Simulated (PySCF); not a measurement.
# How long does PBE0 take for Si4S6F4?

Si4S6F4 has 14 atoms, and is taken here as neutral and with spin multiplicity 1. An NMR calculation at the PBE0/pcSseg-1 level (308 basis functions) took 69 s in PySCF, on 2 threads of an Intel Xeon 6975P-C (Granite Rapids).

Neighbour distances: Si–S 2.13 Å, Si–F 1.61 Å. NMR calculations, run with PySCF 2.14.0 (with in-house routines). Settings: pcSseg-1 (308 functions); density fitting. Each one ran with 2 threads of an Intel Xeon 6975P-C (Granite Rapids).
- PBE0 (also field gradients and fields on a grid): 69 s; HOMO–LUMO gap 5.17 eV
- ωB97X-D: 74 s; HOMO–LUMO gap 8.73 eV

No ratio is drawn from the two times, since the runs differ in settings.

Each time is the wall time of a single run on a host shared with other jobs, which makes it rough. The results hold for the settings shown, and need not be converged.
